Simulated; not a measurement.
# What PBE and r²SCAN cost for Al4AsN3

The system is a crystal of composition Al4AsN3. A run at the r²SCAN level (8 atoms, 10×10×10 k mesh) finished in 27 s, on 4 threads of an Intel Xeon Platinum 8259CL (Cascade Lake). Every run below took under five minutes.

Cell: 8 atoms, space group R3m, edges of 11.314 Å, angles of 16.5°, 12.76 Å³ per atom. Single points with forces, stress and bands on a path, computed with an electronic-structure code. Settings: a 10×10×10 k mesh; no spin polarisation. Each one ran with 4 threads of an Intel Xeon Platinum 8259CL (Cascade Lake).

| Method | Basis | Gap (eV) | Pressure (GPa) | Largest force (eV/Å) | Wall time | Notes |
| --- | --- | --- | --- | --- | --- | --- |
| PBE | PAW, 420 eV | none | 3.2 | 0.724 | 11 s |  |
| r²SCAN | PAW, 500 eV | none | −0.1 | 0.204 | 27 s | also fields on a grid |

No ratio is drawn from the two times, since the runs differ in settings.

Starting cell: 8 atoms, space group R3m, edges of 11.548 Å, angles of 16.1°, 12.97 Å³ per atom. Relaxation of cell and atoms, computed with an electronic-structure code. Settings: plane waves to 500 eV with PAW; an 8×8×8 k mesh; no spin polarisation. r²SCAN took 86 s on 4 threads of an Intel Xeon Platinum 8259CL (Cascade Lake). Result: relaxed volume 12.76 Å³/atom, no gap.

The r²SCAN (single point) run was launched with `dft run input.yaml --threads 4 --pin off --max-ram 6451MiB --backend cpu --events-out ev --progress --plain --runs-dir out`.

Times are wall-clock times, each measured once on a shared host, where other jobs can slow it. The times of the program are those of a development build of December 2026. The results hold for the settings shown, and need not be converged.
